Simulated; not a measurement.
# The cost of calculations on Ti8HO15

The system is a supercell of composition Ti8HO15 with a charge of −1 per cell. A run at the HSE06 level (24 atoms, 1×1×1 shifted k mesh) needed 27 s, on 8 threads of an Arm Neoverse V1, building on an earlier run.

Cell: 24 atoms, edges of 7.597, 7.597 and 5.545 Å, angles of 110°, 110° and 90°, 11.67 Å³ per atom. Single points with forces, computed with an electronic-structure code. Settings: a 1×1×1 shifted k mesh; no spin polarisation. Each run used 8 threads of an Arm Neoverse V1.
- PBE (plane waves to 550 eV with PAW (an earlier set)): 3.4 s; gap 0.27 eV, largest force 0.031 eV/Å
- r²SCAN (plane waves to 500 eV with PAW (an earlier set)): 5.7 s; gap 0.29 eV, largest force 0.117 eV/Å
- HSE06 (plane waves to 420 eV with PAW (an earlier set); started from an earlier run; also populations and analysis of states): 27 s; gap 0.82 eV, largest force 0.322 eV/Å

No ratio to PBE is drawn for r²SCAN or HSE06, since the runs differ in settings. At one k point in this cell, the results of HSE06 may be off.

The HSE06 run was launched with `dft run input.yaml --threads 8 --pin off --max-ram 19783MiB --backend cpu --events-out ev --progress --plain --runs-dir out`.

Times are wall-clock times, each measured once on a host shared with other jobs, which makes it rough. The times of the program are those of a development build of December 2026. Gaps lie between the cell's highest filled and lowest empty level on the k mesh. The 1×1×1 mesh is coarse, and a denser one would cost more. Results belong to these settings; their convergence is not shown here.
